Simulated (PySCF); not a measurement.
# Timings for C4H9PSi: M06 and ωB97X

C4H9PSi has 15 atoms, and is taken here with a charge of +1 and with spin multiplicity 2. A run at the ωB97X-D3(BJ)/ma-def2-TZVP level (276 basis functions) took 43 s in PySCF, on 1 thread of an Arm Neoverse V2. Every run below took under five minutes.

Neighbour distances: C–P 1.55 Å, Si–C 1.86 to 1.88 Å, C–H 1.10 Å. Single points, computed with PySCF 2.14.0 (with in-house routines). Settings: unrestricted; density fitting. Each one ran with 1 thread of an Arm Neoverse V2.
- M06 (6-311++G(2d,2p), 268 functions): 3.1 min; energy −788.24695 hartree
- ωB97X-D3(BJ) (ma-def2-TZVP, 276 functions): 43 s; energy −788.53827 hartree

No cost ratio is given, since the runs differ in settings.

Each time is the wall time of a single run on a shared host, where other jobs can slow it. Results belong to these settings; their convergence is not shown here.
